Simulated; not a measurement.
# C2H9BSi2: results and run times by method

C2H9BSi2 has 14 atoms, and is taken here as neutral and with spin multiplicity 1. A run at the CCSD(T)/def2-TZVPP level (303 basis functions) needed 16 min, on 4 threads of an Arm Neoverse V1.

Neighbour distances include: Si–C 1.87 to 1.90 Å, B–Si 2.22 Å, B–C 1.56 Å, Si–H 1.48 to 1.49 Å. Single points, computed with an electronic-structure code. Each run used 4 threads of an Arm Neoverse V1.

| Method | Basis | Energy (hartree) | Correlation energy (hartree) | HOMO–LUMO gap (eV) | Dipole (D) | Wall time | Notes |
| --- | --- | --- | --- | --- | --- | --- | --- |
| LDA | def2-TZVPP (303 functions) | −682.11081 | – | 4.42 | – | 2.0 s |  |
| revPBE-D4 | def2-TZVPP (303 functions) | −685.38470 | – | 4.63 | – | 2.9 s |  |
| B97M-V | def2-TZVPP (303 functions) | −685.37723 | – | 5.16 | – | 14 s |  |
| r²SCAN-D4 | def2-TZVPP (303 functions) | −685.38656 | – | 5.13 | 0.44 | 7.5 s | also forces |
| HSE06-D4 | def2-TZVPP (303 functions) | −685.11236 | – | 5.93 | – | 4.8 s |  |
| PBE0-D4 | def2-TZVPP (303 functions) | −685.13382 | – | 6.71 | – | 4.7 s |  |
| ωB97X-V | def2-TZVPP (303 functions) | −685.38974 | – | 11.17 | – | 12 s |  |
| B2PLYP | def2-TZVPP (303 functions) | −685.15257 | – | – | – | 8.5 s | 13 frozen orbitals |
| MP2 | def2-QZVPP (581 functions) | −684.33386 | −0.74153 | – | – | 38 s | 13 frozen orbitals |
| RPA@PBE | def2-TZVPP (303 functions) | −684.76348 | −1.25588 | – | – | 8.5 s | 13 frozen orbitals |
| CCSD(T) | def2-TZVPP (303 functions) | −684.36033 | −0.79090 | – | – | 16 min | 13 frozen orbitals |

On like hardware and at like settings, B2PLYP/def2-TZVPP took about 4.3 times as long as LDA/def2-TZVPP, RPA@PBE/def2-TZVPP about 4.3 times and CCSD(T)/def2-TZVPP about 480 times. No ratio to LDA/def2-TZVPP is drawn for r²SCAN-D4/def2-TZVPP or MP2/def2-QZVPP, since the runs differ in settings.

The CCSD(T)/def2-TZVPP run was launched with `dft run in.yaml --threads 4 --pin off --events-out ev --progress --plain --max-ram 10444MiB`.

Each time is the wall time of a single run on a host shared with other jobs, which makes it rough. The times of the program are those of a development build of December 2026. Unless noted, its times include a search for a lower state from other starts. The results hold for the settings shown, and need not be converged.
